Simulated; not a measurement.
# The cost of calculations on C6F6Si3

C6F6Si3 has 15 atoms, and is taken here with a charge of −1 and with spin multiplicity 2. A run at the B3LYP-D4/def2-SVP level (222 basis functions) took 49 s, on 4 threads of an Arm Neoverse V1, building on an earlier run.

Neighbour distances: Si–F 1.60 Å, Si–C 1.82 Å, C–C 1.23 Å. Single points, run with an electronic-structure code. Settings: def2-SVP (222 functions); unrestricted; no search from other starts. Hardware for each run: 4 threads of an Arm Neoverse V1.

| Method | Energy (hartree) | Wall time | Notes |
| --- | --- | --- | --- |
| PBE-D4 | −1694.27525 | 42 s | started from an earlier run |
| B3LYP-D4 | −1695.62249 | 49 s | started from an earlier run |
| PBE0-D4 | −1694.35069 | 66 s |  |

No ratio to PBE-D4 is drawn for B3LYP-D4 or PBE0-D4, because of different settings or a start from an earlier run. The highest filled level lies above zero in at least one run, where the extra charge is then held only by the finite basis.

The B3LYP-D4 run was launched with `dft run in.yaml --threads 4 --pin off --events-out ev --progress --plain --max-ram 6963MiB`.

Each time is the wall time of a single run on a host shared with other jobs, which makes it rough. The program was a development build of December 2026, and later builds may differ in speed. Results belong to these settings; their convergence is not shown here.
